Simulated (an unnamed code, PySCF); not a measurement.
# C2H5Si2: results and run times by method

C2H5Si2 (SMILES [SiH2]C#C[SiH3]) has 9 atoms, and is taken here as neutral and with spin multiplicity 4, which need not be its ground state. A run at the r²SCAN+rVV10/def2-mTZVP level (97 basis functions) finished in 2.1 min in the unnamed code, on 4 threads of an Arm Neoverse V1.

Neighbour distances: Si–C 1.80 to 1.82 Å, C–C 1.22 Å, Si–H 1.48 Å. Single point, computed with the unnamed code. Settings: def2-mTZVP (97 functions); unrestricted; density fitting. r²SCAN+rVV10 took 2.1 min on 4 threads of an Arm Neoverse V1. Result: energy −657.78165 hartree.

Neighbour distances: Si–C 1.80 to 1.82 Å, C–C 1.22 Å, Si–H 1.48 Å. Single point, run with PySCF 2.14.0. Settings: def2-TZVP (166 functions); unrestricted HF. Result: energy −656.33647 hartree, dipole 0.06 D.

The r²SCAN+rVV10/def2-mTZVP run was launched with `dft run in.yaml --threads 4 --pin off --events-out ev --progress --plain --max-ram 10444MiB`.

Times are wall-clock times, each measured once on a host shared with other jobs, which makes it rough. The unnamed code was a development build of December 2026, and later builds may differ in speed. Unless noted, its times include a search for a lower state from other starts. The results hold for the settings shown, and need not be converged.
